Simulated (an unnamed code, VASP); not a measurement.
# What PBE and HSE06 cost for ZnO

The system is a crystal of composition ZnO. A run at the HSE06 level (2 atoms, 8×8×8 k mesh) took 31 min in VASP, with 4 MPI ranks on an Intel Xeon Platinum 8259CL (Cascade Lake).

Cell: 2 atoms, space group Fm-3m, edges of 3.018 Å, angles of 60°, 9.72 Å³ per atom. Single points, computed with VASP 6.6.1. Settings: plane waves to 520 eV with PAW (O, Zn); no spin polarisation.

| Method | k mesh | Gap (eV) | Pressure (GPa) | Wall time | Hardware | Notes |
| --- | --- | --- | --- | --- | --- | --- |
| PBE | 10×10×10 | 0.92 | 9.1 | 6.4 s | 1 MPI rank, Intel Xeon 6975P-C (Granite Rapids) |  |
| r²SCAN | 10×10×10 | 1.55 | 1.5 | 25 s | 1 MPI rank, Intel Xeon 6975P-C (Granite Rapids) |  |
| HF | 8×8×8 | 11.99 | 5.3 | 36 min | 2 MPI ranks, AMD EPYC 9R45 (Zen 5) |  |
| HSE06 | 8×8×8 | 2.67 | 2.4 | 31 min | 4 MPI ranks, Intel Xeon Platinum 8259CL (Cascade Lake) | also fields on a grid |
| PBE0 | 8×8×8 | 3.38 | 2.3 | 41 min | 2 MPI ranks, AMD EPYC 9R14 (Zen 4) | also fields on a grid |

At the same numerical settings on the same kind of machine, r²SCAN took about 4.0 times as long as PBE. No ratio to PBE is drawn for HSE06 or PBE0, since the runs differ in hardware and settings. From PBE to r²SCAN the gap goes from 0.92 to 1.55 eV. The times of r²SCAN, HF, HSE06 and PBE0 include a first step with PBE, which took 5.6 s, 2.7 s, 6.0 s and 3.9 s.

The cell is the same as above. Single points with forces and stress, run with the unnamed code. Settings: no spin polarisation.

| Method | Basis | k mesh | Gap (eV) | Pressure (GPa) | Notes |
| --- | --- | --- | --- | --- | --- |
| PBE | PAW, 420 eV | 8×8×8 | 0.95 | 7.9 |  |
| r²SCAN | PAW, 500 eV | 8×8×8 | 1.57 | 0.0 |  |
| HSE06 | PAW, 420 eV | 6×6×6 | 2.74 | 0.9 | also bands on a path |

No ratio to PBE is drawn for r²SCAN or HSE06, since the runs differ in hardware and settings.

The starting cell is the same as above. Relaxation of cell and atoms, computed with VASP 6.6.1. Settings: plane waves to 600 eV with PAW (O, Zn); a 6×6×6 k mesh; no spin polarisation. HSE06 took 39 min with 2 MPI ranks on an AMD EPYC 9R14 (Zen 4). Result: relaxed volume 9.83 Å³/atom, gap 2.61 eV.

The time of HSE06 includes a first step with PBE, which took 3.1 s.

Starting cell: 2 atoms, space group Fm-3m, edges of 3.062 Å, angles of 60°, 10.15 Å³ per atom. Relaxations of cell and atoms, run with VASP 6.6.1. Settings: plane waves to 600 eV with PAW (O, Zn); a 10×10×10 k mesh; no spin polarisation. Each run used 1 MPI rank on an Intel Xeon 6975P-C (Granite Rapids).

| Method | Relaxed volume (Å³/atom) | Gap (eV) | Wall time |
| --- | --- | --- | --- |
| PBEsol | 9.75 | 0.82 | 12 s |
| r²SCAN | 9.77 | 1.52 | 73 s |

No ratio is drawn from the two times, since the runs differ in settings. From PBEsol to r²SCAN the gap goes from 0.82 to 1.52 eV. The time of r²SCAN includes a first step with PBE, which took 5.4 s.

Each step of the HSE06 (VASP, single point) run was launched with `mpirun -np 4 vasp_std > vasp.out`.

Each time is the wall time of a single run on a shared host, where other jobs can slow it. The unnamed code was a development build of December 2026. Gaps are read on the k mesh, which can miss the band edges. Results belong to these settings; their convergence is not shown here.
